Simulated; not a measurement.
Timings for Zn27HS27: PBE, HSE06 and more

The system is a supercell of composition Zn27HS27 with a charge of +1 per cell. A run at the HSE06 level (55 atoms, 1×1×1 shifted k mesh) took 29 s, on one NVIDIA H100 GPU and 2 threads of an AMD EPYC 7R13 (Zen 3).

Cell: 55 atoms, edges of 11.548 Å, angles of 60°, 19.80 Å³ per atom. Single points with forces, computed with an electronic-structure code. Settings: no spin polarisation. Each run used one NVIDIA H100 GPU and 2 threads of an AMD EPYC 7R13 (Zen 3).

Method  Basis                         k mesh         Gap (eV)  Largest force (eV/Å)  Wall time
PBE     PAW (an earlier set), 420 eV  2×2×2 shifted  2.50      0.225                 4.0 s
r²SCAN  PAW (an earlier set), 500 eV  1×1×1 shifted  2.99      0.068                 3.6 s
HSE06   PAW (an earlier set), 420 eV  1×1×1 shifted  3.74      0.129                 29 s

No ratio to PBE is drawn for r²SCAN or HSE06, since the runs differ in settings.

Times are wall-clock times, each measured once on a shared host, where other jobs can slow it. Other jobs may have used the GPU too. The times of the program are those of a development build of December 2026. Gaps lie between the cell's highest filled and lowest empty level on the k mesh. Results belong to these settings; their convergence is not shown here.
